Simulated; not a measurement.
ZrCrC5: results and run times by method

The system is a crystal of composition ZrCrC5. A run at the r²SCAN level (7 atoms, 8×8×8 k mesh) finished in 82 s, on 1 thread of an Intel Xeon at 2.5 GHz (Skylake/Cascade Lake). Every run below took under five minutes.

Cell: 7 atoms, space group Cmm2, edges of 3.753, 3.753 and 4.514 Å, angles of 90°, 90° and 95.2°, 9.05 Å³ per atom. Single points with forces and stress, computed with an electronic-structure code. Settings: no spin polarisation. Each one ran with 1 thread of an Intel Xeon at 2.5 GHz (Skylake/Cascade Lake).

Method  Basis        k mesh  Gap (eV)  Pressure (GPa)  Largest force (eV/Å)  Wall time
PBE     PAW, 420 eV  6×6×6   none      0.0             0.068                 16 s
r²SCAN  PAW, 500 eV  8×8×8   none      −2.7            0.270                 82 s

No ratio is drawn from the two times, since the runs differ in settings.

The r²SCAN run was launched with:
    dft run input.yaml --threads 1 --pin off --max-ram 2560MiB --backend cpu --events-out ev --progress --plain --runs-dir out

Each time is the wall time of a single run on a shared host, where other jobs can slow it. The program was a development build of December 2026, and later builds may differ in speed. Results belong to these settings; their convergence is not shown here.
